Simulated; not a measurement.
# What PBE and BHLYP cost for BSiNH7

BSiNH7 has 10 atoms, and is taken here as neutral and with spin multiplicity 2. A geometry optimisation at the BHLYP-D4/6-31G* level (63 basis functions) finished in 17 s, on 1 thread of an Arm Neoverse V1.

Neighbour distances at the start: B–N 1.38 Å, Si–H 1.47 to 1.48 Å, N–H 1.00 Å, B–H 1.19 Å. No bond of normal length joins BNH3 and SiH4, which come within 2.39 Å. Geometry optimisation, computed with an electronic-structure code. Settings: 6-31G* (63 functions); unrestricted. BHLYP-D4 took 17 s on 1 thread of an Arm Neoverse V1. Result: energy −373.16733 hartree, dipole 2.14 D.

Neighbour distances at the start: B–N 1.39 Å, Si–H 1.48 to 1.50 Å, N–H 1.02 Å, B–H 1.21 Å. No bond of normal length joins BNH3 and SiH4, which come within 2.39 Å. Geometry optimisation, computed with an electronic-structure code. Settings: 6-31G* (63 functions); unrestricted. PBE took 21 s on 1 thread of an Intel Xeon 6975P-C (Granite Rapids). Result: energy −372.92945 hartree, dipole 2.39 D.

The BHLYP-D4 run was launched with `dft run input.yaml --threads 1 --pin off --max-ram 2048MiB --backend cpu --events-out ev --progress --plain --runs-dir out`.

Times are wall-clock times, each measured once on a shared host, where other jobs can slow it. The program was a development build of December 2026, and later builds may differ in speed. Unless noted, its times include a search for a lower state from other starts. The results hold for the settings shown, and need not be converged.
